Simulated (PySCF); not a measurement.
# C6H8N: results and run times by method

C6H8N (SMILES C[n+]1ccccc1) has 15 atoms, and is taken here with a charge of +1 and with spin multiplicity 1. A TDDFT calculation at the PBE0/def2-SVPD level (204 basis functions) needed 29 s in PySCF, on 1 thread of an Arm Neoverse V2. Every run below took under a minute.

Neighbour distances: C–N 1.34 to 1.45 Å, C–C 1.38 to 1.39 Å, C–H 1.08 to 1.09 Å. TDDFT calculation with polarisability and fields on a grid, computed with PySCF 2.14.0 (with in-house routines). Settings: def2-SVPD (204 functions); density fitting. PBE0 (6 singlets and 2 triplets) took 29 s on 1 thread of an Arm Neoverse V2. Result: lowest singlet excitation 5.53 eV, HOMO–LUMO gap 6.43 eV.

Another geometry was used too. Neighbour distances: C–N 1.35 to 1.47 Å, C–C 1.38 to 1.40 Å, C–H 1.09 to 1.10 Å. Single point, computed with PySCF 2.14.0 (with in-house routines). Settings: ma-def2-TZVP (293 functions); density fitting. ωB97X-D3(BJ) took 20 s on 1 thread of an Intel Xeon Platinum 8488C (Sapphire Rapids). Result: energy −288.20278 hartree, HOMO–LUMO gap 10.65 eV.

Each time is the wall time of a single run on a host shared with other jobs, which makes it rough. The results hold for the settings shown, and need not be converged.
